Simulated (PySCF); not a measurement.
The cost of calculations on C3H3O2Pb

C3H3O2Pb has 9 atoms, and is taken here with a charge of +3 and with spin multiplicity 1. A run at the M06-L level (111 basis functions) took 2.0 min in PySCF, on 2 threads of an Arm Neoverse V1, building on an earlier run.

Neighbour distances: C–O 1.21 Å, C–C 1.54 Å, C–H 1.11 Å. No bond of normal length joins Pb and C3H3O2, which come within 2.81 Å. Single points with forces, computed with PySCF 2.14.0. Settings: Pb def2-SVP with ECP60, O def2-SVP, C def2-SVP, H def2-SVP (111 functions); density fitting; started from an earlier run. Each run used 2 threads of an Arm Neoverse V1.

Method  Energy (hartree)  Wall time
BP86    −457.92392        71 s
M06-L   −457.87135        2.0 min

No ratio is drawn from the two times, because of a start from an earlier run.

The M06-L run was launched with:
    OMP_NUM_THREADS=2 python run.py

Times are wall-clock times, each measured once on a shared host, where other jobs can slow it. The results hold for the settings shown, and need not be converged.
